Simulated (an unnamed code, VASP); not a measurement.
# Timings for Al3BP4: PBE, HSE06 and more

The system is a crystal of composition Al3BP4. A run at the HSE06 level (8 atoms, 4×2×4 k mesh) finished in 61 s in the unnamed code, on 4 threads of an Arm Neoverse V1.

Cell: 8 atoms, space group Pmm2, edges of 3.677, 7.443 and 5.305 Å, angles of 90°, 18.15 Å³ per atom. Single points with forces, stress and bands on a path, computed with the unnamed code. Settings: no spin polarisation. Each one ran with 4 threads of an Arm Neoverse V1.
- PBE (plane waves to 420 eV with PAW; 8×4×6 mesh; also fields on a grid): 13 s; gap 1.00 eV, pressure 1.2 GPa, largest force 0.176 eV/Å
- r²SCAN (plane waves to 500 eV with PAW; 8×4×6 mesh): 18 s; gap 1.29 eV, pressure 0.0 GPa, largest force 0.007 eV/Å
- HSE06 (plane waves to 420 eV with PAW; 4×2×4 mesh): 61 s; gap 1.70 eV, pressure −0.3 GPa, largest force 0.166 eV/Å
- PBE0 (plane waves to 420 eV with PAW; 4×2×4 mesh; also fields on a grid): 61 s; gap 2.38 eV, pressure −0.4 GPa, largest force 0.159 eV/Å

No ratio to PBE is drawn for r²SCAN, HSE06 or PBE0, since the runs differ in settings.

Starting cell: 8 atoms, space group Pmm2, edges of 3.690, 7.472 and 5.330 Å, angles of 90°, 18.37 Å³ per atom. Relaxation of cell and atoms, computed with VASP 6.6.1. Settings: plane waves to 550 eV with PAW (Al, B, P); a 6×4×4 k mesh; no spin polarisation; r²SCAN. Result: relaxed volume 18.09 Å³/atom, gap 1.29 eV.

r²SCAN includes a first relaxation with PBE.

The HSE06 run was launched with `dft run input.yaml --threads 4 --pin off --max-ram 6451MiB --backend cpu --events-out ev --progress --plain --runs-dir out`.

Each time is the wall time of a single run on a shared host, where other jobs can slow it. The unnamed code was a development build of December 2026, and later builds may differ in speed. Gaps are read on the k mesh, which can miss the band edges. Results belong to these settings; their convergence is not shown here.
